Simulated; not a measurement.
How long does CCSD(T) take for Hg2O?

Hg2O has 3 atoms, and is taken here as neutral and with spin multiplicity 1. A run at the CCSD(T)/def2-TZVPP level (149 basis functions) finished in 9.0 s, on 4 threads of an Arm Neoverse V2, building on an earlier run. Every run below took under ten seconds.

Neighbour distances: Hg–O 2.05 Å. Single points, computed with an electronic-structure code. Settings: no search from other starts; core potential; started from an earlier run. Each run used 4 threads of an Arm Neoverse V2.

Method     Basis                       Energy (hartree)  Correlation energy (hartree)  HOMO–LUMO gap (eV)  Wall time  Notes
PBE-D4     def2-TZVP (117 functions)   −382.18299        –                             1.36                0.90 s     also forces
r²SCAN-D4  def2-TZVP (117 functions)   −382.27236        –                             1.73                1.6 s
B3LYP-D4   def2-TZVP (117 functions)   −382.28844        –                             2.79                1.0 s
HSE06-D4   def2-TZVP (117 functions)   −382.07579        –                             2.36                1.0 s
ωB97M-V    def2-TZVP (117 functions)   −381.95443        –                             5.88                3.4 s
MP2        def2-TZVP (117 functions)   −380.99873        −1.17107                      –                   0.75 s     1 frozen orbital
RPA@PBE    def2-TZVP (117 functions)   −381.28378        −1.51533                      –                   1.6 s      1 frozen orbital
CCSD(T)    def2-TZVPP (149 functions)  −381.36134        −1.53211                      –                   9.0 s      1 frozen orbital

No ratio to PBE-D4/def2-TZVP is drawn for the higher levels, since the runs differ in settings.

The CCSD(T)/def2-TZVPP run was launched with:
    dft run in.yaml --threads 4 --pin off --events-out ev --progress --plain --max-ram 3916MiB

Each time is the wall time of a single run on a shared host, where other jobs can slow it. The times of the program are those of a development build of December 2026. The results hold for the settings shown, and need not be converged.
